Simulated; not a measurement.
# What PBE and CCSD(T) cost for CH5F2NSi

CH5F2NSi (SMILES FC(F)N[SiH3]) has 10 atoms, and is taken here as neutral and with spin multiplicity 1. A run at the CCSD(T)/def2-TZVPP level (236 basis functions) needed 2.3 min, on 4 threads of an Arm Neoverse V1. Every run below took under five minutes.

Neighbour distances include: Si–N 1.74 Å, C–F 1.36 to 1.37 Å, C–N 1.39 Å, Si–H 1.48 Å. Single points, run with an electronic-structure code. Each one ran with 4 threads of an Arm Neoverse V1.

| Method | Basis | Energy (hartree) | Correlation energy (hartree) | HOMO–LUMO gap (eV) | Dipole (D) | Wall time | Notes |
| --- | --- | --- | --- | --- | --- | --- | --- |
| PBE-D4 | def2-TZVPP (236 functions) | −584.74892 | – | 6.06 | 2.24 | 2.1 s | also forces |
| r²SCAN-D4 | def2-TZVPP (236 functions) | −585.04317 | – | 6.88 | 2.31 | 4.5 s | also forces |
| PBE0-D4 | def2-TZVPP (236 functions) | −584.78537 | – | 8.35 | – | 2.5 s |  |
| ωB97M-V | def2-TZVPP (236 functions) | −585.09309 | – | 12.27 | 2.33 | 9.0 s | also forces |
| ωB97X-V | def2-TZVPP (236 functions) | −585.06523 | – | 12.77 | – | 6.5 s |  |
| B2PLYP | def2-TZVPP (236 functions) | −584.89902 | – | – | – | 4.6 s | 9 frozen orbitals |
| MP2 | def2-QZVPP (448 functions) | −584.30824 | −1.08101 | – | – | 18 s | 9 frozen orbitals |
| CCSD(T) | def2-TZVPP (236 functions) | −584.26897 | −1.06408 | – | – | 2.3 min | 9 frozen orbitals |

At the same numerical settings on the same kind of machine, r²SCAN-D4/def2-TZVPP took about 2.1 times as long as PBE-D4/def2-TZVPP, and ωB97M-V/def2-TZVPP about 4.2 times. No ratio to PBE-D4/def2-TZVPP is drawn for the other higher levels, since the runs differ in settings.

The CCSD(T)/def2-TZVPP run was launched with `dft run in.yaml --threads 4 --pin off --events-out ev --progress --plain --max-ram 10444MiB`.

Times are wall-clock times, each measured once on a shared host, where other jobs can slow it. The times of the program are those of a development build of December 2026. Unless noted, its times include a search for a lower state from other starts. The results hold for the settings shown, and need not be converged.
